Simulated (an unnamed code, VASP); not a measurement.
# The cost of calculations on TlAlO2

The system is a crystal of composition TlAlO2. A relaxation of cell and atoms at the r²SCAN+rVV10 level (8 atoms, 6×6×6 k mesh) needed 98 min in VASP, with 1 MPI rank on an AMD EPYC (Zen 5).

Starting cell: 8 atoms, space group I4/mcm, edges of 5.347 Å, angles of 109.2°, 109.2° and 110°, 14.71 Å³ per atom. Relaxation of cell and atoms, computed with VASP 6.6.1. Settings: plane waves to 660 eV with PAW (Al, O, Tl_d); a 6×6×6 k mesh; no spin polarisation. r²SCAN+rVV10 took 98 min with 1 MPI rank on an AMD EPYC (Zen 5). Result: relaxed volume 15.19 Å³/atom, no gap.

The time of r²SCAN+rVV10 includes a first relaxation with PBE, which took 16 min.

Starting cell: 8 atoms, space group P1, edges of 5.337, 5.397 and 5.383 Å, angles of 110.3°, 109° and 108.8°, 14.98 Å³ per atom. Relaxation of cell and atoms, run with the unnamed code. Further output: fields on a grid. Settings: plane waves to 420 eV with PAW; a 4×4×4 k mesh; no spin polarisation; PBEsol. Result: relaxed volume 14.66 Å³/atom, gap 2.74 eV.

Each step of the r²SCAN+rVV10 run was launched with `mpirun -np 1 vasp_std > vasp.out`.

Each time is the wall time of a single run on a shared host, where other jobs can slow it. Gaps are read on the k mesh, which can miss the band edges. The results hold for the settings shown, and need not be converged.
